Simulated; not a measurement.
# What LDA and CCSD(T) cost for CH9GaSi2

CH9GaSi2 (SMILES C[SiH2][SiH2][GaH2]) has 13 atoms, and is taken here as neutral and with spin multiplicity 1. A run at the CCSD(T)/def2-TZVPP level (289 basis functions) needed 4.4 min, on 4 threads of an Arm Neoverse V1. Every run below took under five minutes.

Neighbour distances include: Ga–Si 2.40 Å, Si–Si 2.34 Å, Si–C 1.88 Å, Ga–H 1.57 to 1.58 Å. Single points, run with an electronic-structure code. Each run used 4 threads of an Arm Neoverse V1.

| Method | Basis | Energy (hartree) | Correlation energy (hartree) | HOMO–LUMO gap (eV) | Dipole (D) | Wall time | Notes |
| --- | --- | --- | --- | --- | --- | --- | --- |
| LDA | def2-TZVPP (289 functions) | −2541.58584 | – | 3.24 | – | 1.8 s |  |
| BLYP-D4 | def2-TZVPP (289 functions) | −2547.42551 | – | 3.32 | – | 2.9 s |  |
| B97M-V | def2-TZVPP (289 functions) | −2546.87308 | – | 3.72 | – | 14 s |  |
| r²SCAN-D4 | def2-TZVPP (289 functions) | −2547.29166 | – | 3.83 | 0.81 | 6.0 s | also forces |
| HSE06-D4 | def2-TZVPP (289 functions) | −2546.82080 | – | 4.42 | – | 5.5 s |  |
| PBE0-D4 | def2-TZVPP (289 functions) | −2546.83875 | – | 5.17 | – | 4.8 s |  |
| ωB97X-V | def2-TZVPP (289 functions) | −2547.10326 | – | 9.25 | – | 12 s |  |
| PBE-QIDH | def2-TZVPP (289 functions) | −2546.31444 | – | – | – | 8.5 s | 20 frozen orbitals |
| MP2 | def2-QZVPP (556 functions) | −2545.25157 | −0.94374 | – | – | 34 s | 20 frozen orbitals |
| RPA@PBE | def2-TZVPP (289 functions) | −2545.37732 | −1.20258 | – | – | 7.0 s | 20 frozen orbitals |
| CCSD(T) | def2-TZVPP (289 functions) | −2545.00277 | −0.75519 | – | – | 4.4 min | 20 frozen orbitals |

At the same numerical settings on the same kind of machine, PBE-QIDH/def2-TZVPP took about 4.7 times as long as LDA/def2-TZVPP, RPA@PBE/def2-TZVPP about 3.9 times and CCSD(T)/def2-TZVPP about 150 times. No ratio to LDA/def2-TZVPP is drawn for r²SCAN-D4/def2-TZVPP or MP2/def2-QZVPP, since the runs differ in settings.

The CCSD(T)/def2-TZVPP run was launched with `dft run in.yaml --threads 4 --pin off --events-out ev --progress --plain --max-ram 10444MiB`.

Times are wall-clock times, each measured once on a host shared with other jobs, which makes it rough. The program was a development build of December 2026, and later builds may differ in speed. Unless noted, its times include a search for a lower state from other starts. The results hold for the settings shown, and need not be converged.
